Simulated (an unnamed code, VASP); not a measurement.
# How long does r²SCAN take for Ba2MoCoO6?

The system is a crystal of composition Ba2MoCoO6. A run at the r²SCAN level (10 atoms, 7×7×7 k mesh) needed 8.6 min in VASP, with 1 MPI rank on an Intel Xeon Platinum 8488C (Sapphire Rapids).

Starting cell: 10 atoms, space group Fm-3m, edges of 5.736 Å, angles of 60°, 13.34 Å³ per atom. Relaxation of cell and atoms, run with the unnamed code. Further output: populations. Settings: plane waves to 420 eV with PAW; an 8×8×8 k mesh; spin-polarised; PBE. Result: relaxed volume 13.34 Å³/atom, no gap, net moment 3.00 μB.

Another cell: 10 atoms, space group Fm-3m, edges of 5.677 Å, angles of 60°, 12.94 Å³ per atom. Single point with forces, stress and fields on a grid, computed with VASP 6.6.1. Settings: plane waves to 520 eV with PAW (Ba_sv, Co, Mo_sv, O); a 7×7×7 k mesh; no spin polarisation. r²SCAN took 8.6 min with 1 MPI rank on an Intel Xeon Platinum 8488C (Sapphire Rapids). Result: no gap, pressure 1.5 GPa, largest force 1.019 eV/Å.

The forces show that the atoms are well away from equilibrium. The time of r²SCAN includes a first step with PBE, which took 2.4 min.

Each step of the r²SCAN run was launched with `mpirun -np 1 vasp_std > vasp.out`.

Times are wall-clock times, each measured once on a host shared with other jobs, which makes it rough. Results belong to these settings; their convergence is not shown here.
